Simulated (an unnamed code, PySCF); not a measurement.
What CCSD(T) cost for C4H6F2

C4H6F2 (SMILES FC1CCC1F) has 12 atoms, and is taken here as neutral and with spin multiplicity 1. A run at the CCSD(T)/def2-TZVPP level (270 basis functions) needed 78 s in the unnamed code, on 4 threads of an AMD EPYC 9R45 (Zen 5).

Neighbour distances: C–F 1.37 Å, C–C 1.52 to 1.54 Å, C–H 1.09 Å. Single points, computed with the unnamed code. Hardware for each run: 4 threads of an AMD EPYC 9R45 (Zen 5).

Method     Basis                       Energy (hartree)  Correlation energy (hartree)  HOMO–LUMO gap (eV)  Dipole (D)  Wall time  Notes
LDA        def2-TZVPP (270 functions)  −353.12047        –                             7.43                –           0.55 s
revPBE-D4  def2-TZVPP (270 functions)  −355.75236        –                             7.44                –           0.85 s
B97M-V     def2-TZVPP (270 functions)  −355.77300        –                             8.20                –           2.8 s
r²SCAN-D4  def2-TZVPP (270 functions)  −355.66381        –                             8.36                2.27        1.6 s      also forces
HSE06-D4   def2-TZVPP (270 functions)  −355.45223        –                             9.20                –           1.2 s
PBE0-D4    def2-TZVPP (270 functions)  −355.47008        –                             9.99                –           1.1 s
ωB97X-V    def2-TZVPP (270 functions)  −355.73441        –                             14.43               –           2.4 s
B2PLYP     def2-TZVPP (270 functions)  −355.58720        –                             –                   –           2.0 s      6 frozen orbitals
MP2        def2-QZVPP (522 functions)  −355.22554        −1.25315                      –                   –           9.5 s      6 frozen orbitals
RPA@PBE    def2-TZVPP (270 functions)  −355.72445        −1.83216                      –                   –           2.1 s      6 frozen orbitals
CCSD(T)    def2-TZVPP (270 functions)  −355.19710        −1.24017                      –                   –           78 s       6 frozen orbitals

On like hardware and at like settings, B2PLYP/def2-TZVPP took about 0.75 times as long as B97M-V/def2-TZVPP, RPA@PBE/def2-TZVPP about 0.76 times and CCSD(T)/def2-TZVPP about 28 times. A ratio under one can come from fewer iterations or a quieter host. No ratio to B97M-V/def2-TZVPP is drawn for MP2/def2-QZVPP, since the runs differ in settings.

Another geometry was used too. Neighbour distances: C–F 1.36 to 1.37 Å, C–C 1.53 to 1.54 Å, C–H 1.10 Å. NMR calculations, computed with PySCF 2.14.0 (with in-house routines). Settings: pcSseg-2 (300 functions); density fitting. Each run used 1 thread of an Intel Xeon 6975P-C (Granite Rapids).

Method  Mean C shielding (ppm)  Mean H shielding (ppm)  HOMO–LUMO gap (eV)
PBE     117.6                   28.13                   6.88
B3LYP   118.4                   28.40                   8.70

The CCSD(T)/def2-TZVPP run was launched with:
    dft run in.yaml --threads 4 --pin off --events-out ev --progress --plain --max-ram 10444MiB

Times are wall-clock times, each measured once on a host shared with other jobs, which makes it rough. The unnamed code was a development build of December 2026, and later builds may differ in speed. Unless noted, its times include a search for a lower state from other starts. The results hold for the settings shown, and need not be converged.
